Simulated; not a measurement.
# C11H39O20Sn12 at 6 levels of theory: results, times and hardware

C11H39O20Sn12 has 82 atoms, and is taken here with a charge of +1 and with spin multiplicity 1. A run at the RPA@PBE/def2-SVP level (941 basis functions) finished in 23 s, on one NVIDIA H100 GPU and 11 threads of an AMD EPYC 7R13 (Zen 3), building on an earlier run. Every run below took under a minute.

Neighbour distances include: Sn–Sn 3.25 to 3.41 Å, Sn–O 2.05 to 2.38 Å, Sn–C 2.14 to 2.16 Å, O–H 0.97 to 0.98 Å. Single points, computed with an electronic-structure code. Settings: no search from other starts; core potential; started from an earlier run. Each one ran with one NVIDIA H100 GPU and 11 threads of an AMD EPYC 7R13 (Zen 3).

| Method | Basis | Energy (hartree) | Correlation energy (hartree) | HOMO–LUMO gap (eV) | Wall time | Notes |
| --- | --- | --- | --- | --- | --- | --- |
| PBE-D4 | def2-TZVP (1795 functions) | −4518.47455 | – | 2.25 | 12 s | density fitting |
| r²SCAN-D4 | def2-SVP (941 functions) | −4518.14305 | – | 2.58 | 8.0 s | density fitting |
| B3LYP-D4 | def2-SVP (941 functions) | −4519.11285 | – | 3.61 | 13 s | density fitting; also forces |
| PBE0-D4 | def2-TZVP (1795 functions) | −4518.55900 | – | 3.95 | 20 s | density fitting |
| MP2 | def2-SVP (941 functions) | −4502.70332 | −6.81771 | – | 19 s | 79 frozen orbitals |
| RPA@PBE | def2-SVP (941 functions) | −4505.73227 | −10.54668 | – | 23 s | 79 frozen orbitals |

No ratio to PBE-D4/def2-TZVP is drawn for the higher levels, because of different settings or a start from an earlier run.

The RPA@PBE/def2-SVP run was launched with `dft run in.yaml --threads 11 --pin off --events-out ev --progress --plain --max-ram 174080MiB --backend cuda --devices 0, --max-vram 75GiB`.

Times are wall-clock times, each measured once on a host shared with other jobs, which makes it rough. The program was a development build of December 2026, and later builds may differ in speed. The results hold for the settings shown, and need not be converged.
